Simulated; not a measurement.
WNHCl4: results and run times by method

WNHCl4 has 7 atoms, and is taken here as neutral and with spin multiplicity 1. A run at the CCSD(T)/def2-SVP level (123 basis functions) took 13 s, on 4 threads of an Intel Xeon Platinum 8259CL (Cascade Lake), building on an earlier run. Every run below took under a minute.

Neighbour distances: W–Cl 2.33 Å, W–N 1.72 Å, N–H 1.02 Å. Single points, run with an electronic-structure code. Settings: no search from other starts; core potential; started from an earlier run. Each one ran with 4 threads of an Intel Xeon Platinum 8259CL (Cascade Lake).

Method        Basis                      Energy (hartree)  Correlation energy (hartree)  HOMO–LUMO gap (eV)  Dipole (D)  Wall time  Notes
PBE-D4        def2-TZVP (225 functions)  −1962.81474       –                             2.13                –           3.1 s
r²SCAN-D4     def2-TZVP (225 functions)  −1963.46048       –                             2.42                2.60        7.0 s      also forces
CAM-B3LYP-D4  def2-TZVP (225 functions)  −1963.53105       –                             6.33                –           6.5 s
PBE0-D4       def2-TZVP (225 functions)  −1962.88380       –                             4.03                –           6.5 s
ωB97M-V       def2-TZVP (225 functions)  −1963.34438       –                             8.18                –           14 s
MP2           def2-TZVP (225 functions)  −1961.07852       −1.41571                      –                   –           7.0 s      21 frozen orbitals
RPA@PBE       def2-TZVP (225 functions)  −1961.67334       −2.11353                      –                   –           6.0 s      21 frozen orbitals
CCSD(T)       def2-SVP (123 functions)   −1960.07461       −1.13482                      –                   –           13 s       21 frozen orbitals

No ratio to PBE-D4/def2-TZVP is drawn for the higher levels, because of different settings or a start from an earlier run.

The CCSD(T)/def2-SVP run was launched with:
    dft run in.yaml --threads 4 --pin off --events-out ev --progress --plain --max-ram 4787MiB

Times are wall-clock times, each measured once on a host shared with other jobs, which makes it rough. The program was a development build of December 2026, and later builds may differ in speed. Results belong to these settings; their convergence is not shown here.
